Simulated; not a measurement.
Timings for Al2N3: PBE and r²SCAN

The system is a periodic cell of composition Al2N3. A run at the r²SCAN level (10 atoms, 8×8×6 k mesh) finished in 2.5 min, on 1 thread of an Intel Xeon at 2.5 GHz (Skylake/Cascade Lake). Every run below took under five minutes.

Starting cell: 10 atoms, space group P-1, edges of 4.804, 5.128 and 5.389 Å, angles of 65.1°, 66.5° and 68.4°, 10.72 Å³ per atom. Relaxation of cell and atoms, computed with an electronic-structure code. Settings: plane waves to 420 eV with PAW; a 4×4×4 k mesh; no spin polarisation. PBE took 2.3 min on 1 thread of an Intel Xeon at 2.5 GHz (Skylake/Cascade Lake). Result: relaxed volume 11.00 Å³/atom, no gap.

Another cell: 10 atoms, space group P-1, edges of 4.837, 5.150 and 5.457 Å, angles of 68.2°, 65.6° and 67°, 11.03 Å³ per atom. Single point with forces and stress, run with an electronic-structure code. Settings: plane waves to 500 eV with PAW; an 8×8×6 k mesh; no spin polarisation. r²SCAN took 2.5 min on 1 thread of an Intel Xeon at 2.5 GHz (Skylake/Cascade Lake). Result: no gap, pressure −4.3 GPa, largest force 0.162 eV/Å.

The r²SCAN run was launched with:
    dft run input.yaml --threads 1 --pin off --max-ram 2560MiB --backend cpu --events-out ev --progress --plain --runs-dir out

Times are wall-clock times, each measured once on a shared host, where other jobs can slow it. The program was a development build of December 2026, and later builds may differ in speed. Results belong to these settings; their convergence is not shown here.
